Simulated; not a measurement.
B2Pb at 7 levels of theory: results, times and hardware

B2Pb has 3 atoms, and is taken here with a charge of −1 and with spin multiplicity 2. A run at the PBE0-D4/def2-SVPD level (72 basis functions) took 1.8 s, on 4 threads of an Intel Xeon Platinum 8259CL (Cascade Lake). Every run below took under ten seconds.

Neighbour distances: B–Pb 2.29 Å, B–B 1.54 Å. Single points, run with an electronic-structure code. Settings: unrestricted; core potential. Each one ran with 4 threads of an Intel Xeon Platinum 8259CL (Cascade Lake).

Method     Basis                     Energy (hartree)  Wall time  Notes
LDA        def2-TZVPPD               −241.67176        4.6 s
PBE-D4     def2-TZVPPD               −242.43900        7.0 s
r²SCAN-D4  def2-TZVPPD               −242.53874        8.7 s
B3LYP-D4   def2-TZVPPD               −242.55643        2.9 s
PBE0-D4    def2-SVPD (72 functions)  −242.34875        1.8 s
ωB97M-V    def2-TZVPPD               −242.37256        9.3 s
B2PLYP     def2-TZVPPD               −242.19976        5.7 s      6 frozen orbitals

No ratio to PBE-D4/def2-TZVPPD is drawn for the higher levels, because of different settings or searches for a lower state. ⟨S²⟩ of the unrestricted determinant reaches 0.94, against 0.75 for a pure spin state.

The PBE0-D4/def2-SVPD run was launched with:
    dft run input.yaml --threads 4 --pin off --max-ram 10240MiB --backend cpu --events-out ev --progress --plain --runs-dir out

Times are wall-clock times, each measured once on a shared host, where other jobs can slow it. The times of the program are those of a development build of December 2026. Unless noted, its times include a search for a lower state from other starts. Results belong to these settings; their convergence is not shown here.
